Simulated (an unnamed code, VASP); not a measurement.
What HSE06 cost for K8TaNb7O24

The system is an interface cell of composition K8TaNb7O24. A run at the HSE06 level (40 atoms, 4×4×1 k mesh) took 30 s in the unnamed code, on one NVIDIA GB300 GPU and 8 threads of an Arm Neoverse V2.

Cell: 40 atoms, edges of 3.985, 3.985 and 31.894 Å, angles of 90°. Single point with forces, populations and analysis of states, computed with the unnamed code. Settings: plane waves to 420 eV with PAW; a 4×4×1 k mesh; no spin polarisation. HSE06 took 30 s on one NVIDIA GB300 GPU and 8 threads of an Arm Neoverse V2. Result: gap 2.84 eV, largest force 0.118 eV/Å.

Another structure of this composition: 40 atoms, edges of 3.985, 3.985 and 31.896 Å, angles of 90°. Single point with forces and stress, computed with VASP 6.6.1. Settings: plane waves to 520 eV with PAW (K_sv, Nb_sv, O, Ta_pv); a 5×5×1 k mesh; no spin polarisation; PBEsol. Result: gap 1.58 eV, largest force 0.071 eV/Å.

The HSE06 run was launched with:
    dft run in.yaml --threads 8 --pin off --max-ram 118750MiB --runs-dir r --events-out ev --progress --plain --backend cuda --devices 0,

Each time is the wall time of a single run on a shared host, where other jobs can slow it. Other jobs may have used the GPU too. The times of the unnamed code are those of a development build of December 2026. Gaps lie between the cell's highest filled and lowest empty level on the k mesh. Results belong to these settings; their convergence is not shown here.
